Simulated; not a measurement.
# Timings for BSiN2H3: r²SCAN and PBE0

BSiN2H3 (SMILES N1[BH-]2[NH+]=[Si]12) has 7 atoms, and is taken here as neutral and with spin multiplicity 3, which need not be its ground state. A run at the PBE0/def2-TZVPD level (181 basis functions) needed 14 s, on 1 thread of an Intel Xeon at 2.5 GHz (Skylake/Cascade Lake). Every run below took under a minute.

Neighbour distances include: Si–N 1.77 Å, B–Si 2.25 Å, B–N 1.44 Å, N–H 1.01 Å. Single point, run with an electronic-structure code. Settings: def2-TZVPD (181 functions); unrestricted. PBE0 took 14 s on 1 thread of an Intel Xeon at 2.5 GHz (Skylake/Cascade Lake). Result: energy −425.40682 hartree.

Another geometry was used too. Neighbour distances include: Si–N 1.77 Å, B–Si 2.32 Å, B–N 1.43 Å, N–H 1.00 Å. Single point, computed with an electronic-structure code. Settings: def2-SVP (75 functions); unrestricted; no search from other starts. r²SCAN-D4 took 6.6 s on 1 thread of an Intel Xeon at 2.5 GHz (Skylake/Cascade Lake). Result: energy −425.32735 hartree.

The PBE0/def2-TZVPD run was launched with `dft run input.yaml --threads 1 --pin off --max-ram 2610MiB --events-out events.jsonl --progress --plain --runs-dir runs`.

Times are wall-clock times, each measured once on a host shared with other jobs, which makes it rough. The program was a development build of December 2026, and later builds may differ in speed. Unless noted, its times include a search for a lower state from other starts. Results belong to these settings; their convergence is not shown here.
